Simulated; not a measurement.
# The cost of calculations on Ba3ZnO4

The system is a crystal of composition Ba3ZnO4. A run at the r²SCAN level (8 atoms, 8×8×8 k mesh) needed 32 s, on 2 threads of an Arm Neoverse V1. Every run below took under a minute.

Cell: 8 atoms, space group R-3m, edges of 12.176 Å, angles of 17.5°, 17.87 Å³ per atom. Single points with forces, stress and bands on a path, computed with an electronic-structure code. Settings: an 8×8×8 k mesh; no spin polarisation. Each run used 2 threads of an Arm Neoverse V1.

| Method | Basis | Gap (eV) | Pressure (GPa) | Largest force (eV/Å) | Wall time |
| --- | --- | --- | --- | --- | --- |
| PBE | PAW, 420 eV | 1.83 | 1.9 | 0.140 | 18 s |
| r²SCAN | PAW, 500 eV | 2.32 | 0.0 | 0.001 | 32 s |

No cost ratio is given, since the runs differ in settings.

The r²SCAN run was launched with `dft run input.yaml --threads 2 --pin off --max-ram 3686MiB --backend cpu --events-out ev --progress --plain --runs-dir out`.

Each time is the wall time of a single run on a host shared with other jobs, which makes it rough. The times of the program are those of a development build of December 2026. Gaps are read on the k mesh, which can miss the band edges. Results belong to these settings; their convergence is not shown here.
